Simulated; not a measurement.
# Timings for Zr8CuO16: PBE, HSE06 and more

The system is a supercell of composition Zr8CuO16 with a charge of −1 per cell. A run at the HSE06 level (25 atoms, 1×1×1 shifted k mesh) took 11 s, on 8 threads of an Intel Xeon Platinum 8488C (Sapphire Rapids), building on an earlier run. Every run below took under a minute.

Cell: 25 atoms, edges of 7.358 Å, angles of 121°, 121° and 88.2°, 11.08 Å³ per atom. Single points with forces, computed with an electronic-structure code. Settings: a 1×1×1 shifted k mesh; no spin polarisation. Each run used 8 threads of an Intel Xeon Platinum 8488C (Sapphire Rapids).

| Method | Basis | Gap (eV) | Largest force (eV/Å) | Wall time | Notes |
| --- | --- | --- | --- | --- | --- |
| PBE | PAW (an earlier set), 550 eV | 1.41 | 0.023 | 2.3 s |  |
| r²SCAN | PAW (an earlier set), 500 eV | 1.59 | 0.153 | 4.7 s |  |
| HSE06 | PAW (an earlier set), 420 eV | 2.23 | 0.227 | 11 s | started from an earlier run; also populations and analysis of states |

No ratio to PBE is drawn for r²SCAN or HSE06, since the runs differ in settings. At one k point in this cell, the results of HSE06 may be off.

The HSE06 run was launched with `dft run input.yaml --threads 8 --pin off --max-ram 18841MiB --backend cpu --events-out ev --progress --plain --runs-dir out`.

Times are wall-clock times, each measured once on a shared host, where other jobs can slow it. The program was a development build of December 2026, and later builds may differ in speed. Gaps lie between the cell's highest filled and lowest empty level on the k mesh. The 1×1×1 mesh is coarse, and a denser one would cost more. The results hold for the settings shown, and need not be converged.
